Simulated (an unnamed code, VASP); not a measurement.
# The cost of calculations on GdBi

The system is a crystal of composition GdBi. A relaxation of cell and atoms at the r²SCAN level (2 atoms, 11×11×11 k mesh) needed 50 min in VASP, with 1 MPI rank on an Intel Xeon.

Starting cell: 2 atoms, space group Pm-3m, edges of 3.762 Å, angles of 90°, 26.63 Å³ per atom. Relaxation of cell and atoms, computed with VASP 6.6.1. Further output: populations. Settings: plane waves to 600 eV with PAW (Bi_d, Gd); an 11×11×11 k mesh; spin-polarised. r²SCAN took 50 min with 1 MPI rank on an Intel Xeon. Result: relaxed volume 29.60 Å³/atom, no gap, net moment 7.41 μB.

The time of r²SCAN includes a first step with PBE, which took 3.2 min.

Starting cell: 2 atoms, space group Pm-3m, edges of 3.905 Å, angles of 90°, 29.78 Å³ per atom. Relaxation of cell and atoms, computed with the unnamed code. Further output: populations. Settings: plane waves to 420 eV with PAW; a 14×14×14 k mesh; spin-polarised; PBE. Result: relaxed volume 30.26 Å³/atom, no gap, net moment 7.17 μB.

Each step of the r²SCAN run was launched with `mpirun -np 1 vasp_std > vasp.out`.

Times are wall-clock times, each measured once on a shared host, where other jobs can slow it. Results belong to these settings; their convergence is not shown here.
